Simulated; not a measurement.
# How long does CCSD(T) take for C4H7ClO2S?

C4H7ClO2S (SMILES CC(=CCl)S(C)(=O)=O) has 15 atoms, and is taken here as neutral and with spin multiplicity 1. A run at the CCSD(T)/def2-SVP level (155 basis functions) needed 44 s, on 4 threads of an Arm Neoverse V2.

Neighbour distances include: S–O 1.47 Å, C–Cl 1.73 Å, C–S 1.80 Å, C–C 1.34 to 1.49 Å. Single points, computed with an electronic-structure code. Hardware for each run: 4 threads of an Arm Neoverse V2.

| Method | Basis | Energy (hartree) | Correlation energy (hartree) | HOMO–LUMO gap (eV) | Dipole (D) | Wall time | Notes |
| --- | --- | --- | --- | --- | --- | --- | --- |
| PBE0 | def2-SVPD (236 functions) | −1164.30228 | – | 6.76 | 4.21 | 8.1 s | also forces |
| MP2 | def2-TZVPP (368 functions) | −1163.91740 | −1.52710 | – | – | 14 s | 16 frozen orbitals |
| CCSD(T) | def2-SVP (155 functions) | −1162.97965 | −1.30235 | – | – | 44 s | 16 frozen orbitals |

No ratio to PBE0/def2-SVPD is drawn for MP2/def2-TZVPP or CCSD(T)/def2-SVP, since the runs differ in settings.

Another geometry was used too. Neighbour distances include: S–O 1.44 Å, C–Cl 1.71 Å, C–S 1.81 to 1.82 Å, C–C 1.32 to 1.48 Å. Single point, run with an electronic-structure code. Settings: def2-SVP (155 functions); no search from other starts. r²SCAN-D4 took 2.2 s on 4 threads of an Arm Neoverse V2. Result: energy −1164.67497 hartree.

The CCSD(T)/def2-SVP run was launched with `dft run input.yaml --threads 4 --pin off --max-ram 7830MiB --events-out events.jsonl --progress --plain --runs-dir runs`.

Times are wall-clock times, each measured once on a host shared with other jobs, which makes it rough. The times of the program are those of a development build of December 2026. Unless noted, its times include a search for a lower state from other starts. Results belong to these settings; their convergence is not shown here.
